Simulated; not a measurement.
# Timings for RuBr3: PBE, PBE0 and more

RuBr3 has 4 atoms, and is taken here with a charge of +1 and with spin multiplicity 1. A run at the PBE0-D4/def2-TZVP level (184 basis functions) needed 16 s, on 4 threads of an Arm Neoverse V1. Every run below took under a minute.

Neighbour distances: Ru–Br 2.35 Å. Single points, computed with an electronic-structure code. Settings: def2-TZVP (184 functions); no search from other starts; core potential. Each one ran with 4 threads of an Arm Neoverse V1.

| Method | Energy (hartree) | HOMO–LUMO gap (eV) | Wall time | Notes |
| --- | --- | --- | --- | --- |
| PBE-D4 | −7816.00345 | – | 5.5 s | started from an earlier run |
| r²SCAN-D4 | −7817.10611 | – | 13 s | started from an earlier run |
| PBE0-D4 | −7816.18280 | 1.73 | 16 s |  |

No ratio to PBE-D4 is drawn for r²SCAN-D4 or PBE0-D4, because of different settings or a start from an earlier run.

The PBE0-D4 run was launched with `dft run in.yaml --threads 4 --pin off --events-out ev --progress --plain --max-ram 4787MiB`.

Each time is the wall time of a single run on a host shared with other jobs, which makes it rough. The program was a development build of December 2026, and later builds may differ in speed. Results belong to these settings; their convergence is not shown here.
